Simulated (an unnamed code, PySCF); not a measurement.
# How long does CCSD(T) take for C5H8BClO?

C5H8BClO (SMILES O=CC1CCCB1Cl) has 16 atoms, and is taken here as neutral and with spin multiplicity 1. A run at the CCSD(T)/def2-SVP level (156 basis functions) took 53 s in the unnamed code, on 4 threads of an Arm Neoverse V2.

Neighbour distances include: B–Cl 1.76 Å, C–O 1.21 Å, C–C 1.52 to 1.55 Å, B–C 1.57 to 1.60 Å. Single points, run with the unnamed code. Hardware for each run: 4 threads of an Arm Neoverse V2.
- MP2 (def2-TZVPP, 371 functions; 12 frozen orbitals): 13 s; energy −754.55516 hartree, correlation energy −1.34337 hartree
- CCSD(T) (def2-SVP, 156 functions; 12 frozen orbitals): 53 s; energy −753.91493 hartree, correlation energy −1.18433 hartree

No cost ratio is given, since the runs differ in settings.

Another geometry was used too. Neighbour distances include: B–Cl 1.69 Å, C–O 1.20 Å, C–C 1.50 to 1.54 Å, B–C 1.58 to 1.61 Å. NMR calculation with field gradients, computed with PySCF 2.14.0 (with in-house routines). Settings: pcSseg-1 (183 functions); density fitting; PBE0. Result: mean C shielding 115.4 ppm, mean H shielding 28.68 ppm, HOMO–LUMO gap 6.01 eV.

Another geometry was used too. Neighbour distances include: B–Cl 1.68 Å, C–O 1.20 Å, C–C 1.49 to 1.54 Å, B–C 1.58 to 1.61 Å. Single point, computed with the unnamed code. Settings: def2-SVP (156 functions); no search from other starts. r²SCAN-D4 took 2.7 s on 4 threads of an Arm Neoverse V2. Result: energy −755.10122 hartree.

The CCSD(T)/def2-SVP run was launched with `dft run input.yaml --threads 4 --pin off --max-ram 7830MiB --events-out events.jsonl --progress --plain --runs-dir runs`.

Each time is the wall time of a single run on a shared host, where other jobs can slow it. The times of the unnamed code are those of a development build of December 2026. Unless noted, its times include a search for a lower state from other starts. Results belong to these settings; their convergence is not shown here.
